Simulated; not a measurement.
# CH2ClSi at 4 levels of theory: results, times and hardware

CH2ClSi has 5 atoms, and is taken here as neutral and with spin multiplicity 2. A run at the MP2/def2-TZVP level (117 basis functions) finished in 18 s, on 1 thread of an Arm Neoverse V1. Every run below took under a minute.

Neighbour distances: Si–Cl 2.08 Å, Si–C 1.90 Å, Si–H 1.49 Å. Single points, computed with an electronic-structure code. Settings: def2-TZVP (117 functions); unrestricted. Each run used 1 thread of an Arm Neoverse V1.
- PBE: 25 s; energy −788.47526 hartree
- HF: 20 s; energy −787.38956 hartree
- B3LYP: 29 s; energy −788.91006 hartree
- MP2 (11 frozen orbitals): 18 s; energy −787.76267 hartree, correlation energy −0.37310 hartree

No ratio to PBE is drawn for B3LYP or MP2, because of different settings or searches for a lower state. ⟨S²⟩ of the unrestricted determinant reaches 1.42, against 0.75 for a pure spin state.

The MP2 run was launched with `dft run run.yaml --threads 1 --pin off --max-ram 3480MiB --events-out events.jsonl --progress --plain --runs-dir runs`.

Times are wall-clock times, each measured once on a shared host, where other jobs can slow it. The times of the program are those of a development build of December 2026. Unless noted, its times include a search for a lower state from other starts. The results hold for the settings shown, and need not be converged.
